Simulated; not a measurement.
# C3H4ClFNa: results and run times by method

C3H4ClFNa has 10 atoms, and is taken here with a charge of +1 and with spin multiplicity 1. A run at the CCSD(T)/def2-SVP level (109 basis functions) finished in 16 s, on 2 threads of an Arm Neoverse V1. Every run below took under a minute.

Neighbour distances include: Na–Cl 2.77 Å, C–Cl 1.79 Å, Na–F 2.22 Å, C–F 1.39 Å. Single points, run with an electronic-structure code. Each one ran with 2 threads of an Arm Neoverse V1.

| Method | Basis | Energy (hartree) | Correlation energy (hartree) | Wall time | Notes |
| --- | --- | --- | --- | --- | --- |
| MP2 | def2-TZVPP (254 functions) | −837.73484 | −1.09140 | 8.7 s | 10 frozen orbitals |
| CCSD(T) | def2-SVP (109 functions) | −836.97293 | −0.79417 | 16 s | 10 frozen orbitals |

No cost ratio is given, since the runs differ in settings.

Another geometry was used too. Neighbour distances include: Na–Cl 2.60 Å, C–Cl 1.73 Å, Na–F 2.03 Å, C–F 1.38 Å. Single point, computed with an electronic-structure code. Settings: def2-SVP (109 functions); no search from other starts. r²SCAN-D4 took 2.7 s on 2 threads of an Arm Neoverse V1. Result: energy −838.32844 hartree.

The CCSD(T)/def2-SVP run was launched with `dft run input.yaml --threads 2 --pin off --max-ram 4350MiB --events-out events.jsonl --progress --plain --runs-dir runs`.

Times are wall-clock times, each measured once on a shared host, where other jobs can slow it. The program was a development build of December 2026, and later builds may differ in speed. Unless noted, its times include a search for a lower state from other starts. Results belong to these settings; their convergence is not shown here.
